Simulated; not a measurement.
# Timings for Ta7O19F: PBEsol, HSE06 and more

The system is a supercell of composition Ta7O19F with a charge of −1 per cell. A run at the HSE06 level (27 atoms, 1×1×1 shifted k mesh) needed 98 s, on 8 threads of an Intel Xeon Platinum 8375C (Ice Lake), building on an earlier run.

Cell: 27 atoms, edges of 12.505, 6.727 and 13.272 Å, angles of 68.6°, 30.1° and 81.3°, 18.07 Å³ per atom. Single points with forces, computed with an electronic-structure code. Settings: a 1×1×1 shifted k mesh; spin-polarised; total moment held.

| Method | Basis | Gap (eV) | Largest force (eV/Å) | Net moment (μB) | Wall time | Hardware | Notes |
| --- | --- | --- | --- | --- | --- | --- | --- |
| PBEsol | PAW (an earlier set), 550 eV | 0.13 | 0.025 | 3.00 | 15 s | 8 threads, Intel Xeon Platinum 8375C (Ice Lake) |  |
| r²SCAN | PAW (an earlier set), 500 eV | 0.30 | 1.040 | 3.00 | 14 s | 8 threads, Intel Xeon Platinum 8375C (Ice Lake) |  |
| HSE06 | PAW (an earlier set), 420 eV | 1.55 | 2.170 | 3.00 | 98 s | 8 threads, Intel Xeon Platinum 8375C (Ice Lake) | started from an earlier run; also populations, field gradients and analysis of states |
| HSE06 | PAW (an earlier set), 420 eV | 1.55 | 2.170 | 3.00 | 50 s | 1 × NVIDIA H100 + 2 threads, AMD EPYC 7R13 (Zen 3) | started from an earlier run; also populations, field gradients and analysis of states |

No ratio to PBEsol is drawn for r²SCAN, HSE06 (CPU) or HSE06 (GPU), since the runs differ in hardware or settings. At one k point in this cell, the results of HSE06 (CPU) and HSE06 (GPU) may be off.

The HSE06 (CPU) run was launched with `dft run input.yaml --threads 8 --pin off --max-ram 19783MiB --backend cpu --events-out ev --progress --plain --runs-dir out`.

Times are wall-clock times, each measured once on a host shared with other jobs, which makes it rough. Other jobs may have used the GPU too. The program was a development build of December 2026, and later builds may differ in speed. With spin, its times can include a search for a lower state. Gaps lie between the cell's highest filled and lowest empty level on the k mesh. The 1×1×1 mesh is coarse, and a denser one would cost more. Results belong to these settings; their convergence is not shown here.
